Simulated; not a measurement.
# What HF and r²SCAN cost for CHS2Se

CHS2Se (SMILES [S-][Se]1=CS1) has 5 atoms, and is taken here with a charge of −1 and with spin multiplicity 1. A run at the r²SCAN-D4/def2-SVPD level (123 basis functions) finished in 2.7 s, on 2 threads of an Intel Xeon at 2.7 GHz. Every run below took under ten seconds.

Neighbour distances: Se–S 2.07 to 2.21 Å, C–Se 1.91 Å, C–S 1.87 Å, C–H 1.11 Å. Single points, computed with an electronic-structure code. Each one ran with 2 threads of an Intel Xeon at 2.7 GHz.

| Method | Basis | Energy (hartree) | Wall time | Notes |
| --- | --- | --- | --- | --- |
| r²SCAN-D4 | def2-SVPD (123 functions) | −3235.98588 | 2.7 s | no search from other starts |
| HF | STO-3G (42 functions) | −3197.60216 | 0.36 s |  |

No ratio is drawn from the two times, since the runs differ in settings.

The r²SCAN-D4/def2-SVPD run was launched with `dft run input.yaml --threads 2 --pin off --max-ram 4350MiB --events-out events.jsonl --progress --plain --runs-dir runs`.

Each time is the wall time of a single run on a shared host, where other jobs can slow it. The times of the program are those of a development build of December 2026. Unless noted, its times include a search for a lower state from other starts. The results hold for the settings shown, and need not be converged.
